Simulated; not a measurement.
# What HF and r²SCAN cost for CH3NSi

CH3NSi (SMILES [CH]=N[SiH2-]) has 6 atoms, and is taken here with a charge of −1 and with spin multiplicity 2. A run at the r²SCAN-D4/def2-SVPD level (88 basis functions) finished in 2.2 s, on 2 threads of an Intel Xeon Platinum 8259CL (Cascade Lake).

Neighbour distances: Si–N 1.70 Å, C–N 1.27 Å, Si–H 1.50 Å, C–H 1.15 Å. Single points, run with an electronic-structure code. Settings: unrestricted. Each one ran with 2 threads of an Intel Xeon Platinum 8259CL (Cascade Lake).
- r²SCAN-D4 (def2-SVPD, 88 functions; no search from other starts): 2.2 s; energy −383.83911 hartree
- HF (STO-3G, 22 functions): 0.22 s; energy −378.20259 hartree

No ratio is drawn from the two times, since the runs differ in settings. The highest filled level lies above zero in at least one run, where the extra charge is then held only by the finite basis.

The r²SCAN-D4/def2-SVPD run was launched with `dft run input.yaml --threads 2 --pin off --max-ram 4350MiB --events-out events.jsonl --progress --plain --runs-dir runs`.

Times are wall-clock times, each measured once on a shared host, where other jobs can slow it. The program was a development build of December 2026, and later builds may differ in speed. Unless noted, its times include a search for a lower state from other starts. Results belong to these settings; their convergence is not shown here.
